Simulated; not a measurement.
# C51H35F3O13S6: results and run times by method

C51H35F3O13S6 (SMILES COc1ccc(-c2sc(-c3sc(-c4sc(-c5sc(-c6sc(-c7sc(-c8ccc(C(F)=C(F)F)cc8)c8c7OCCO8)c7c6OCCO7)c6c5OCCO6)c5c4OCCO5)c4c3OCCO4)c3c2OCCO3)cc1) has 108 atoms, and is taken here as neutral and with spin multiplicity 3, which need not be its ground state. A run at the PBE0-D4/def2-SVP level (1221 basis functions) finished in 38 s, on one NVIDIA H100 GPU and 11 threads of an AMD EPYC 7R13 (Zen 3). Every run below took under a minute.

Neighbour distances include: C–S 1.75 to 1.76 Å, C–F 1.32 to 1.35 Å, C–O 1.36 to 1.43 Å, C–C 1.35 to 1.52 Å. Single points, computed with an electronic-structure code. Settings: def2-SVP (1221 functions); unrestricted; no search from other starts; density fitting. Each one ran with one NVIDIA H100 GPU and 11 threads of an AMD EPYC 7R13 (Zen 3).

| Method | Energy (hartree) | Wall time | Notes |
| --- | --- | --- | --- |
| PBE-D4 | −5623.27108 | 14 s | started from an earlier run |
| PBE0-D4 | −5623.53937 | 38 s |  |

No cost ratio is given, since the runs differ in settings.

The PBE0-D4 run was launched with `dft run in.yaml --threads 11 --pin off --events-out ev --progress --plain --max-ram 174080MiB --backend cuda --devices 0, --max-vram 75GiB`.

Times are wall-clock times, each measured once on a host shared with other jobs, which makes it rough. The times of the program are those of a development build of December 2026. Results belong to these settings; their convergence is not shown here.
